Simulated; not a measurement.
# Timings for C4H14GeN2: PBE, RPA@PBE and more

C4H14GeN2 has 21 atoms, and is taken here as neutral and with spin multiplicity 1. A run at the RPA@PBE/def2-TZVP level (318 basis functions) needed 11 s, on 4 threads of an AMD EPYC 7B13 (Zen 3), building on an earlier run. Every run below took under a minute.

Neighbour distances include: Ge–N 1.83 Å, C–N 1.45 Å, C–C 1.53 Å, Ge–H 1.55 Å. Single points, computed with an electronic-structure code. Settings: no search from other starts. Hardware for each run: 4 threads of an AMD EPYC 7B13 (Zen 3).

| Method | Basis | Energy (hartree) | Correlation energy (hartree) | HOMO–LUMO gap (eV) | Dipole (D) | Wall time | Notes |
| --- | --- | --- | --- | --- | --- | --- | --- |
| PBE-D4 | def2-TZVP (318 functions) | −2346.80172 | – | 5.12 | 0.31 | 4.4 s | started from an earlier run; also forces |
| B97M-V | def2-TZVP (318 functions) | −2347.06480 | – | 5.66 | – | 14 s | started from an earlier run |
| r²SCAN-D4 | def2-TZVP (318 functions) | −2347.29926 | – | 5.79 | – | 6.5 s | started from an earlier run |
| HF | STO-3G (62 functions) | −2317.05377 | – | 19.35 | – | 0.40 s |  |
| PBE0-D4 | def2-TZVP (318 functions) | −2346.89454 | – | 7.28 | – | 7.5 s | started from an earlier run |
| r²SCAN0-D4 | def2-TZVP (318 functions) | −2347.25576 | – | 7.73 | – | 9.0 s | started from an earlier run |
| ωB97X-V | def2-TZVP (318 functions) | −2347.20509 | – | 11.60 | – | 14 s | started from an earlier run |
| MP2 | def2-TZVP (318 functions) | −2345.35029 | −1.35345 | – | – | 8.0 s | 15 frozen orbitals; started from an earlier run |
| RPA@PBE | def2-TZVP (318 functions) | −2346.12009 | −2.21284 | – | – | 11 s | 15 frozen orbitals; started from an earlier run |

No ratio to PBE-D4/def2-TZVP is drawn for the higher levels, since the runs differ in settings.

The RPA@PBE/def2-TZVP run was launched with `dft run in.yaml --threads 4 --pin off --events-out ev --progress --plain --max-ram 4787MiB`.

Each time is the wall time of a single run on a host shared with other jobs, which makes it rough. The program was a development build of December 2026, and later builds may differ in speed. The results hold for the settings shown, and need not be converged.
